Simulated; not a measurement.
# What PBEsol and r²SCAN cost for SrGa

The system is a crystal of composition SrGa. A relaxation of cell and atoms at the r²SCAN level (4 atoms, 6×6×6 k mesh) needed 1.7 min, on 1 thread of an Arm Neoverse V2. Every run below took under five minutes.

Starting cell: 4 atoms, space group Cmcm, edges of 5.904, 5.904 and 4.111 Å, angles of 90°, 90° and 136.4°, 24.71 Å³ per atom. Relaxation of cell and atoms, run with an electronic-structure code. Settings: plane waves to 500 eV with PAW; a 6×6×6 k mesh; no spin polarisation. r²SCAN took 1.7 min on 1 thread of an Arm Neoverse V2. Result: relaxed volume 31.21 Å³/atom, no gap.

Starting cell: 4 atoms, space group Cmcm, edges of 5.867, 5.867 and 4.058 Å, angles of 90°, 90° and 136.7°, 23.94 Å³ per atom. Relaxation of cell and atoms, computed with an electronic-structure code. Settings: plane waves to 420 eV with PAW; a 6×6×6 k mesh; no spin polarisation. PBEsol took 13 s on 1 thread of an AMD EPYC 9R45 (Zen 5). Result: relaxed volume 30.11 Å³/atom, no gap.

The r²SCAN run was launched with `dft run input.yaml --threads 1 --pin off --max-ram 2560MiB --backend cpu --events-out ev --progress --plain --runs-dir out`.

Times are wall-clock times, each measured once on a shared host, where other jobs can slow it. The program was a development build of December 2026, and later builds may differ in speed. The results hold for the settings shown, and need not be converged.
